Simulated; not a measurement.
# Timings for GeSi3: PBE, PBE0 and more

GeSi3 has 4 atoms, and is taken here with a charge of −1 and with spin multiplicity 2. A run at the PBE0-D4/def2-TZVPD level (183 basis functions) finished in 9.5 s, on 4 threads of an Arm Neoverse N1, building on an earlier run. Every run below took under a minute.

Neighbour distances: Ge–Si 2.39 Å, Si–Si 2.32 to 2.41 Å. Single points, run with an electronic-structure code. Settings: def2-TZVPD (183 functions); unrestricted; no search from other starts; started from an earlier run. Hardware for each run: 4 threads of an Arm Neoverse N1.

| Method | Energy (hartree) | Wall time |
| --- | --- | --- |
| PBE-D4 | −2944.80829 | 6.0 s |
| r²SCAN-D4 | −2945.45396 | 15 s |
| PBE0-D4 | −2944.92252 | 9.5 s |

No ratio to PBE-D4 is drawn for r²SCAN-D4 or PBE0-D4, because of a start from an earlier run. The highest filled level lies above zero in at least one run, where the extra charge is then held only by the finite basis.

The PBE0-D4 run was launched with `dft run in.yaml --threads 4 --pin off --events-out ev --progress --plain --max-ram 3916MiB`.

Each time is the wall time of a single run on a host shared with other jobs, which makes it rough. The program was a development build of December 2026, and later builds may differ in speed. Results belong to these settings; their convergence is not shown here.
